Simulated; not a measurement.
# Timings for SiHSeOF: HF and r²SCAN

SiHSeOF (SMILES F[SiH]1O[Se]1) has 5 atoms, and is taken here as neutral and with spin multiplicity 1. A run at the r²SCAN-D4/def2-SVP level (83 basis functions) finished in 4.5 s, on 1 thread of an Intel Xeon at 2.5 GHz (Skylake/Cascade Lake).

Neighbour distances include: Si–Se 2.23 Å, Se–O 2.00 Å, Si–F 1.59 Å, Si–O 1.59 Å. Single points, run with an electronic-structure code. Each run used 1 thread of an Intel Xeon at 2.5 GHz (Skylake/Cascade Lake).
- r²SCAN-D4 (def2-SVP, 83 functions; no search from other starts): 4.5 s; energy −2866.13372 hartree
- HF (STO-3G, 38 functions): 1.0 s; energy −2831.59833 hartree

No ratio is drawn from the two times, since the runs differ in settings.

The r²SCAN-D4/def2-SVP run was launched with `dft run input.yaml --threads 1 --pin off --max-ram 2610MiB --events-out events.jsonl --progress --plain --runs-dir runs`.

Each time is the wall time of a single run on a shared host, where other jobs can slow it. The times of the program are those of a development build of December 2026. Unless noted, its times include a search for a lower state from other starts. Results belong to these settings; their convergence is not shown here.
